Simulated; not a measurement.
# LaAsO4: results and run times by method

The system is a crystal of composition LaAsO4. A relaxation of cell and atoms at the r²SCAN+rVV10 level (12 atoms, 6×6×6 k mesh) finished in 76 s, on 4 threads of an Arm Neoverse V2.

Starting cell: 12 atoms, space group I4_1/amd, edges of 6.154 Å, angles of 106.4°, 106.4° and 115.9°, 14.81 Å³ per atom. Relaxation of cell and atoms, computed with an electronic-structure code. Further output: fields on a grid. Settings: plane waves to 500 eV with PAW; a 6×6×6 k mesh; no spin polarisation. r²SCAN+rVV10 took 76 s on 4 threads of an Arm Neoverse V2. Result: relaxed volume 14.84 Å³/atom, gap 4.85 eV.

Starting cell: 12 atoms, space group I4_1/amd, edges of 6.178 Å, angles of 106.5°, 106.5° and 115.7°, 14.99 Å³ per atom. Relaxation of cell and atoms, run with an electronic-structure code. Further output: fields on a grid. Settings: plane waves to 420 eV with PAW; a 4×4×4 k mesh; no spin polarisation. PBEsol took 20 s on 4 threads of an Arm Neoverse V2. Result: relaxed volume 14.81 Å³/atom, gap 4.04 eV.

The r²SCAN+rVV10 run was launched with `dft run input.yaml --threads 4 --pin off --max-ram 4608MiB --backend cpu --events-out ev --progress --plain --runs-dir out`.

Each time is the wall time of a single run on a shared host, where other jobs can slow it. The program was a development build of December 2026, and later builds may differ in speed. Gaps are read on the k mesh, which can miss the band edges. Results belong to these settings; their convergence is not shown here.
